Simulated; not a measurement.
# How long does CCSDT(Q) take for C2Ga?

C2Ga has 3 atoms, and is taken here as neutral and with spin multiplicity 2. A run at the CCSDT(Q)/cc-pVDZ level (55 basis functions) needed 54 s, on 1 thread of an Intel Xeon Platinum 8488C (Sapphire Rapids). Every run below took under a minute.

Neighbour distances: Ga–C 1.97 Å, C–C 1.24 Å. The geometry need not be a minimum. Single points, run with an electronic-structure code.

| Method | Basis | Energy (hartree) | Correlation energy (hartree) | Wall time | Hardware | Notes |
| --- | --- | --- | --- | --- | --- | --- |
| PBE | cc-pVDZ (55 functions) | −2000.47563 | – | 3.3 s | 1 thread, Intel Xeon Platinum 8488C (Sapphire Rapids) | unrestricted |
| revPBE | cc-pVDZ (55 functions) | −2000.71133 | – | 3.4 s | 1 thread, Intel Xeon Platinum 8488C (Sapphire Rapids) | unrestricted |
| r²SCAN | cc-pVDZ (55 functions) | −2000.79835 | – | 9.0 s | 1 thread, Intel Xeon Platinum 8488C (Sapphire Rapids) | unrestricted |
| HF | cc-pVDZ (55 functions) | −1998.81015 | – | 2.8 s | 1 thread, Intel Xeon Platinum 8488C (Sapphire Rapids) | unrestricted |
| B3LYP | cc-pVDZ (55 functions) | −2000.91126 | – | 1.9 s | 1 thread, Intel Xeon Platinum 8488C (Sapphire Rapids) | unrestricted |
| PBE0 | cc-pVDZ (55 functions) | −2000.50543 | – | 2.2 s | 1 thread, Intel Xeon Platinum 8488C (Sapphire Rapids) | unrestricted |
| ωB97M-V | cc-pVDZ (55 functions) | −2000.72608 | – | 7.0 s | 1 thread, Intel Xeon Platinum 8488C (Sapphire Rapids) | unrestricted |
| B2PLYP | cc-pVDZ (55 functions) | −2000.36509 | – | 8.5 s | 1 thread, Intel Xeon Platinum 8488C (Sapphire Rapids) | 16 frozen orbitals; unrestricted |
| MP2 | cc-pVDZ (55 functions) | −1999.06054 | −0.26848 | 11 s | 1 thread, Intel Xeon Platinum 8488C (Sapphire Rapids) | 16 frozen orbitals; restricted open-shell; density fitting; also forces |
| RPA@PBE | cc-pVDZ (55 functions) | −1999.21543 | −0.47698 | 4.4 s | 1 thread, Intel Xeon Platinum 8488C (Sapphire Rapids) | 16 frozen orbitals; unrestricted |
| MRCISD+Q(9,9) | cc-pVDZ (55 functions) | −1999.10317 | – | 24 s | 1 thread, Intel Xeon Platinum 8488C (Sapphire Rapids) | frozen core; restricted open-shell |
| CCSD(T) | cc-pVDZ (55 functions) | −1999.10231 | −0.29216 | 23 s | 1 thread, Intel Xeon Platinum 8488C (Sapphire Rapids) | 16 frozen orbitals; unrestricted |
| CCSD(T) | cc-pVTZ (103 functions) | −1999.24289 | −0.34441 | 50 s | 1 × NVIDIA H100 + 2 threads, AMD EPYC 7R13 (Zen 3) | 16 frozen orbitals; unrestricted |
| CCSDT(Q) | cc-pVDZ (55 functions) | −1999.10816 | −0.29801 | 54 s | 1 thread, Intel Xeon Platinum 8488C (Sapphire Rapids) | 16 frozen orbitals; unrestricted |

No ratio to PBE/cc-pVDZ is drawn for the higher levels, because of different hardware or settings or searches for a lower state. ⟨S²⟩ of the unrestricted determinant reaches 1.23, against 0.75 for a pure spin state. CCSDT(Q)/cc-pVDZ lies 5.85 millihartree below CCSD(T)/cc-pVDZ. The T1 diagnostic reaches 0.098, so coupled cluster is less dependable here than usual.

The CCSDT(Q)/cc-pVDZ run was launched with `dft run in.yaml --threads 1 --pin off --events-out ev --progress --plain --max-ram 2393MiB`.

Times are wall-clock times, each measured once on a shared host, where other jobs can slow it. Other jobs may have used the GPU too. The program was a development build of December 2026, and later builds may differ in speed. Unless noted, its times include a search for a lower state from other starts. The results hold for the settings shown, and need not be converged.
